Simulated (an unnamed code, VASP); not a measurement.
# Cu2O: results and run times by method

The system is a crystal of composition Cu2O. A run at the G₀W₀@PBEsol level (6 atoms, 4×4×4 k mesh) finished in 20 min in VASP, with 1 MPI rank on an Intel Xeon (Emerald Rapids).

Cell: 6 atoms, space group Pn-3m, edges of 4.260 Å, angles of 90°, 12.88 Å³ per atom. Single points, run with VASP 6.6.1. Settings: no spin polarisation.

| Method | Basis | k mesh | Gap (eV) | Pressure (GPa) | Wall time | Hardware | Notes |
| --- | --- | --- | --- | --- | --- | --- | --- |
| PBE | PAW (Cu, O), 520 eV | 6×6×6 | 0.54 | 4.0 | 52 s | 1 MPI rank, Intel Xeon Platinum 8559C (Emerald Rapids) | also bands on a path |
| revPBE | PAW (Cu, O), 520 eV | 6×6×6 | 0.54 | 7.0 | 72 s | 1 MPI rank, Intel Xeon 6975P-C (Granite Rapids) | also bands on a path |
| TB-mBJ | PAW (Cu, O), 520 eV | 6×6×6 | 0.80 | – | 2.2 min | 1 MPI rank, Intel Xeon 6975P-C (Granite Rapids) | also bands on a path |
| r²SCAN | PAW (Cu, O), 520 eV | 6×6×6 | 0.77 | −0.1 | 5.4 min | 1 MPI rank, Intel Xeon Platinum 8375C (Ice Lake) | also bands on a path |
| HF | PAW (Cu, O), 520 eV | 4×4×4 | 10.54 | 14.1 | 66 min | 1 × NVIDIA H100 + 1 MPI rank, AMD EPYC 7R13 (Zen 3) | PRECFOCK = Fast |
| HSE06 | PAW (Cu, O), 520 eV | 4×4×4 | 2.04 | 2.6 | 21 min | 1 MPI rank, Intel Xeon 6975P-C (Granite Rapids) | PRECFOCK = Fast; also fields on a grid |
| PBE0 | PAW (Cu, O), 520 eV | 4×4×4 | 2.78 | 2.4 | 20 min | 1 MPI rank, Intel Xeon 6975P-C (Granite Rapids) | PRECFOCK = Fast; also fields on a grid |
| G₀W₀@PBEsol | PAW (Cu_GW, O_GW), 500 eV | 4×4×4 | 1.44 | – | 20 min | 1 MPI rank, Intel Xeon (Emerald Rapids) | 120 bands; screening to 80 eV; PRECFOCK = Fast |

No ratio to PBE is drawn for the higher levels, since the runs differ in hardware or settings. The gap is 0.23 eV wider with r²SCAN than with PBE. The 1.44 eV of G₀W₀@PBEsol is a quasiparticle gap; its starting point has 0.50 eV. The times of TB-mBJ, HF, HSE06 and PBE0 include a first step with PBE, which took 19 s, 40 s, 11 s and 11 s. Of the 20 min for G₀W₀@PBEsol, the GW step itself took 16 min.

The starting cell is the same as above. Relaxations of cell and atoms, computed with the unnamed code. Settings: no spin polarisation.

| Method | Basis | k mesh | Relaxed volume (Å³/atom) | Gap (eV) | Notes |
| --- | --- | --- | --- | --- | --- |
| PBE | PAW, 420 eV | 6×6×6 | 13.24 | 0.48 |  |
| r²SCAN | PAW, 500 eV | 6×6×6 | 12.76 | 0.79 | also fields on a grid |
| HSE06 | PAW, 420 eV | 4×4×4 | 13.09 | 1.96 |  |

No ratio to PBE is drawn for r²SCAN or HSE06, since the runs differ in hardware and settings.

Another cell: 6 atoms, space group Pn-3m, edges of 4.222 Å, angles of 90°, 12.55 Å³ per atom. Single points with forces, bands on a path and populations, run with the unnamed code. Settings: a 6×6×6 k mesh; no spin polarisation. Each one ran with one NVIDIA GB300 GPU and 8 threads of an Arm Neoverse V2.

| Method | Basis | Gap (eV) | Notes |
| --- | --- | --- | --- |
| PBEsol | PAW, 420 eV | 0.56 | also stress |
| r²SCAN | PAW, 500 eV | 0.83 |  |
| HSE06 | PAW, 420 eV | 2.08 |  |

No ratio to PBEsol is drawn for r²SCAN or HSE06, since the runs differ in settings. From PBEsol to HSE06 the gap goes from 0.56 to 2.08 eV.

Each step of the G₀W₀@PBEsol run was launched with `mpirun -np 1 vasp_std > vasp.out`.

Times are wall-clock times, each measured once on a shared host, where other jobs can slow it. Other jobs may have used the GPU too. Gaps are read on the k mesh, which can miss the band edges. The results hold for the settings shown, and need not be converged.
